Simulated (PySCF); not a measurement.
C2H8O2SSi2: results and run times by method

C2H8O2SSi2 (SMILES CC(=O)[SiH2]O[SiH2]S) has 15 atoms, and is taken here as neutral and with spin multiplicity 1. A run at the PBE0/def2-SVP level (150 basis functions) finished in 8.3 s in PySCF, on 1 thread of an Intel Xeon Platinum 8581C (Emerald Rapids).

Neighbour distances include: Si–S 2.15 Å, Si–O 1.61 to 1.63 Å, Si–C 1.93 Å, C–O 1.21 Å. NMR calculation, run with PySCF 2.14.0 (with in-house routines). Settings: pcSseg-1 (180 functions); density fitting; continuum solvent, acetone. mPW1PW91 took 24 s on 1 thread of an Intel Xeon Platinum 8581C (Emerald Rapids). Result: mean C shielding 37.2 ppm, mean H shielding 27.92 ppm, HOMO–LUMO gap 5.84 eV.

The geometry is the same as above. Single point, run with PySCF 2.14.0 (with in-house routines). Settings: def2-SVP (150 functions); density fitting; continuum solvent, acetone. PBE0 took 8.3 s on 1 thread of an Intel Xeon Platinum 8581C (Emerald Rapids). Result: energy −1207.62344 hartree, HOMO–LUMO gap 5.79 eV, dipole 4.16 D.

Times are wall-clock times, each measured once on a shared host, where other jobs can slow it. Results belong to these settings; their convergence is not shown here.
